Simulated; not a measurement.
# What PBE and CCSD(T) cost for ZnNH5O

ZnNH5O has 8 atoms, and is taken here as neutral and with spin multiplicity 1. A run at the CCSD(T)/def2-TZVPP level (196 basis functions) needed 51 s, on 4 threads of an Arm Neoverse V1. Every run below took under a minute.

Neighbour distances include: Zn–O 1.81 Å, Zn–N 2.28 Å, Zn–H 1.54 Å, O–H 0.96 Å. The geometry need not be a minimum. Single points, run with an electronic-structure code. Hardware for each run: 4 threads of an Arm Neoverse V1.

| Method | Basis | Energy (hartree) | Correlation energy (hartree) | HOMO–LUMO gap (eV) | Wall time | Notes |
| --- | --- | --- | --- | --- | --- | --- |
| LDA | def2-TZVPP (196 functions) | −1908.54422 | – | – | 0.85 s |  |
| PBE-D4 | def2-TZVPP (196 functions) | −1912.04528 | – | – | 1.2 s |  |
| B97M-V | def2-TZVPP (196 functions) | −1912.07331 | – | – | 5.0 s |  |
| r²SCAN-D4 | def2-TZVPP (196 functions) | −1912.38064 | – | – | 2.7 s |  |
| HF | STO-3G (33 functions) | −1887.62517 | – | – | 0.20 s |  |
| B3LYP-D4 | def2-TZVPP (196 functions) | −1912.52710 | – | – | 1.6 s |  |
| PBE0-D4 | def2-TZVPP (196 functions) | −1912.06645 | – | 7.01 | 1.9 s |  |
| ωB97M-V | def2-TZVPP (196 functions) | −1912.30839 | – | – | 5.5 s |  |
| B2PLYP | def2-TZVPP (196 functions) | −1912.08768 | – | – | 3.3 s | 11 frozen orbitals |
| MP2 | def2-QZVPP (364 functions) | −1911.22679 | −1.07620 | – | 10 s | 11 frozen orbitals |
| RPA@PBE | def2-TZVPP (196 functions) | −1911.46454 | −1.42765 | – | 3.0 s | 11 frozen orbitals |
| CCSD(T) | def2-TZVPP (196 functions) | −1911.10586 | −1.00456 | – | 51 s | 11 frozen orbitals |

At the same numerical settings on the same kind of machine, B2PLYP/def2-TZVPP took about 2.6 times as long as PBE-D4/def2-TZVPP, RPA@PBE/def2-TZVPP about 2.4 times and CCSD(T)/def2-TZVPP about 40 times. No ratio to PBE-D4/def2-TZVPP is drawn for MP2/def2-QZVPP, since the runs differ in settings.

The CCSD(T)/def2-TZVPP run was launched with `dft run in.yaml --threads 4 --pin off --events-out ev --progress --plain --max-ram 9574MiB`.

Times are wall-clock times, each measured once on a host shared with other jobs, which makes it rough. The times of the program are those of a development build of December 2026. Unless noted, its times include a search for a lower state from other starts. The results hold for the settings shown, and need not be converged.
